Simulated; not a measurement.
# ZrSi3 at 3 levels of theory: results, times and hardware

The system is a crystal of composition ZrSi3. A run at the r²SCAN level (4 atoms, 8×8×8 k mesh) needed 3.6 s, on 2 threads of an Arm Neoverse V2. Every run below took under ten seconds.

Cell: 4 atoms, space group Pm-3m, edges of 3.990 Å, angles of 90°, 15.88 Å³ per atom. Single points with forces, stress and populations, run with an electronic-structure code. Settings: an 8×8×8 k mesh; no spin polarisation. Each run used 2 threads of an Arm Neoverse V2.
- LDA (plane waves to 420 eV with PAW): 1.3 s; no gap, pressure −5.4 GPa
- PBEsol (plane waves to 420 eV with PAW): 1.3 s; no gap, pressure −3.5 GPa
- r²SCAN (plane waves to 500 eV with PAW; also fields on a grid): 3.6 s; no gap, pressure −1.6 GPa

No ratio to LDA is drawn for r²SCAN, since the runs differ in settings.

The r²SCAN run was launched with `dft run input.yaml --threads 2 --pin off --max-ram 2662MiB --backend cpu --events-out ev --progress --plain --runs-dir out`.

Times are wall-clock times, each measured once on a shared host, where other jobs can slow it. The program was a development build of December 2026, and later builds may differ in speed. Results belong to these settings; their convergence is not shown here.
